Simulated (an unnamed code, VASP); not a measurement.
# The cost of calculations on VPbPO6

The system is a periodic cell of composition VPbPO6. A run at the r²SCAN level (36 atoms, 4×2×3 k mesh) finished in 11 min in VASP, on one NVIDIA H100 GPU and 4 MPI ranks on an AMD EPYC 7R13 (Zen 3).

Starting cell: 36 atoms, space group P2_1/c, edges of 5.502, 9.896 and 8.509 Å, angles of 90°, 90.5° and 90°, 12.87 Å³ per atom. Relaxation of the atoms, run with the unnamed code. Further output: populations and field gradients. Settings: plane waves to 420 eV with PAW; a 4×2×3 k mesh; no spin polarisation; PBE. Result: gap 2.33 eV.

Cell: 36 atoms, space group P2_1/c, edges of 5.502, 9.896 and 8.509 Å, angles of 90°, 90.5° and 90°, 12.87 Å³ per atom. Single point with forces, stress and field gradients, run with VASP 6.6.1. Settings: plane waves to 580 eV with PAW (O, P, Pb_d, V_sv); a 4×2×3 k mesh; no spin polarisation. r²SCAN took 11 min on one NVIDIA H100 GPU and 4 MPI ranks on an AMD EPYC 7R13 (Zen 3). Result: gap 2.54 eV, pressure −1.8 GPa, largest force 0.697 eV/Å.

The forces show that the atoms are well away from equilibrium. The time of r²SCAN includes a first step with PBE, which took 5.8 min. A busy host probably lengthened the run of r²SCAN.

Each step of the r²SCAN run was launched with `mpirun -np 4 vasp_std > vasp.out`.

Each time is the wall time of a single run on a host shared with other jobs, which makes it rough. Other jobs may have used the GPU too. The unnamed code was a development build of December 2026. Gaps are read on the k mesh, which can miss the band edges. Results belong to these settings; their convergence is not shown here.
